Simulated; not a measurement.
# Timings for C5H5OP: r²SCAN, CCSD(T) and more

C5H5OP (SMILES C=Pc1ccco1) has 12 atoms, and is taken here as neutral and with spin multiplicity 1. A run at the CCSD(T)/def2-SVP level (127 basis functions) needed 31 s, on 2 threads of an Arm Neoverse V2.

Neighbour distances: C–P 1.67 to 1.80 Å, C–O 1.35 to 1.37 Å, C–C 1.37 to 1.43 Å, C–H 1.09 to 1.10 Å. Single points, computed with an electronic-structure code. Each run used 2 threads of an Arm Neoverse V2.
- MP2 (def2-TZVPP, 298 functions; 11 frozen orbitals): 17 s; energy −609.06704 hartree, correlation energy −1.17020 hartree
- CCSD(T) (def2-SVP, 127 functions; 11 frozen orbitals): 31 s; energy −608.51214 hartree, correlation energy −1.03888 hartree

No ratio is drawn from the two times, since the runs differ in settings.

Another geometry was used too. Neighbour distances: C–P 1.67 to 1.80 Å, C–O 1.34 to 1.35 Å, C–C 1.36 to 1.41 Å, C–H 1.07 to 1.08 Å. Single point, computed with an electronic-structure code. Settings: def2-SVP (127 functions); no search from other starts. r²SCAN-D4 took 3.3 s on 2 threads of an Arm Neoverse V2. Result: energy −609.57975 hartree.

The CCSD(T)/def2-SVP run was launched with `dft run input.yaml --threads 2 --pin off --max-ram 4350MiB --events-out events.jsonl --progress --plain --runs-dir runs`.

Each time is the wall time of a single run on a host shared with other jobs, which makes it rough. The times of the program are those of a development build of December 2026. Unless noted, its times include a search for a lower state from other starts. Results belong to these settings; their convergence is not shown here.
